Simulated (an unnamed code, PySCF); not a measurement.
# The cost of calculations on C5H6BrNSi

C5H6BrNSi (SMILES [SiH3]c1ccc(Br)cn1) has 14 atoms, and is taken here as neutral and with spin multiplicity 1.

Neighbour distances include: C–Br 1.90 Å, Si–C 1.90 Å, C–N 1.31 to 1.33 Å, C–C 1.38 to 1.39 Å. Single points, computed with the unnamed code. Each run used 2 threads of an AMD EPYC (Zen 3).

| Method | Basis | Energy (hartree) | HOMO–LUMO gap (eV) | Wall time | Notes |
| --- | --- | --- | --- | --- | --- |
| r²SCAN-D4 | def2-SVP (164 functions) | −3111.76634 | 4.14 | 12 s | no search from other starts |
| HF | STO-3G (63 functions) | −3074.51377 | – | 2.1 s |  |

No ratio is drawn from the two times, since the runs differ in settings.

Neighbour distances include: C–Br 1.90 Å, Si–C 1.90 Å, C–N 1.31 to 1.33 Å, C–C 1.38 to 1.39 Å. NMR calculation with field gradients and fields on a grid, computed with PySCF 2.14.0 (with in-house routines). Settings: pcSseg-1 (197 functions); density fitting. PBE0 result: mean C shielding 37.4 ppm, mean H shielding 25.32 ppm, HOMO–LUMO gap 6.14 eV.

The r²SCAN-D4/def2-SVP run was launched with `dft run input.yaml --threads 2 --pin off --max-ram 5220MiB --events-out events.jsonl --progress --plain --runs-dir runs`.

Times are wall-clock times, each measured once on a host shared with other jobs, which makes it rough. The times of the unnamed code are those of a development build of December 2026. Unless noted, its times include a search for a lower state from other starts. The results hold for the settings shown, and need not be converged.
